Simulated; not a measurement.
# How long does HSE06 take for NaLa16O24?

The system is a supercell of composition NaLa16O24. A run at the HSE06 level (41 atoms, 1×1×1 shifted k mesh) needed 4.4 min, on 8 threads of an Arm Neoverse V2, building on an earlier run. Every run below took under five minutes.

Cell: 41 atoms, edges of 7.881, 7.881 and 12.376 Å, angles of 90°, 90° and 120°, 16.24 Å³ per atom. Single points with forces, computed with an electronic-structure code. Settings: a 1×1×1 shifted k mesh; spin-polarised; total moment held. Each run used 8 threads of an Arm Neoverse V2.

| Method | Basis | Gap (eV) | Largest force (eV/Å) | Net moment (μB) | Wall time | Notes |
| --- | --- | --- | --- | --- | --- | --- |
| PBE | PAW (an earlier set), 550 eV | 0.43 | 0.035 | 1.00 | 18 s |  |
| r²SCAN | PAW (an earlier set), 500 eV | 0.53 | 0.090 | 1.00 | 32 s |  |
| HSE06 | PAW (an earlier set), 420 eV | 1.00 | 0.290 | 1.00 | 4.4 min | started from an earlier run; also populations, field gradients and analysis of states |

No ratio to PBE is drawn for r²SCAN or HSE06, since the runs differ in settings. At one k point in this cell, the results of HSE06 may be off.

The HSE06 run was launched with `dft run input.yaml --threads 8 --pin off --max-ram 18841MiB --backend cpu --events-out ev --progress --plain --runs-dir out`.

Each time is the wall time of a single run on a host shared with other jobs, which makes it rough. The times of the program are those of a development build of December 2026. With spin, its times can include a search for a lower state. Gaps lie between the cell's highest filled and lowest empty level on the k mesh. The 1×1×1 mesh is coarse, and a denser one would cost more. The results hold for the settings shown, and need not be converged.
